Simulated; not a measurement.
# ZrTi2H4: results and run times by method

The system is a crystal of composition ZrTi2H4. A relaxation of cell and atoms at the r²SCAN level (14 atoms, 8×8×8 k mesh) took 83 s, on 1 thread of an Arm Neoverse V2. Every run below took under five minutes.

Starting cell: 14 atoms, space group Fd-3m, edges of 5.750 Å, angles of 60°, 9.60 Å³ per atom. Relaxations of cell and atoms, run with an electronic-structure code. Settings: an 8×8×8 k mesh; no spin polarisation.

| Method | Basis | Relaxed volume (Å³/atom) | Gap (eV) | Wall time | Hardware |
| --- | --- | --- | --- | --- | --- |
| PBE | PAW, 420 eV | 9.65 | 0.06 | 60 s | 1 thread, Arm Neoverse V1 |
| r²SCAN | PAW, 500 eV | 9.58 | 0.11 | 83 s | 1 thread, Arm Neoverse V2 |

No cost ratio is given, since the runs differ in hardware and settings.

The r²SCAN run was launched with `dft run input.yaml --threads 1 --pin off --max-ram 2560MiB --backend cpu --events-out ev --progress --plain --runs-dir out`.

Each time is the wall time of a single run on a shared host, where other jobs can slow it. The times of the program are those of a development build of December 2026. Gaps are read on the k mesh, which can miss the band edges. The results hold for the settings shown, and need not be converged.
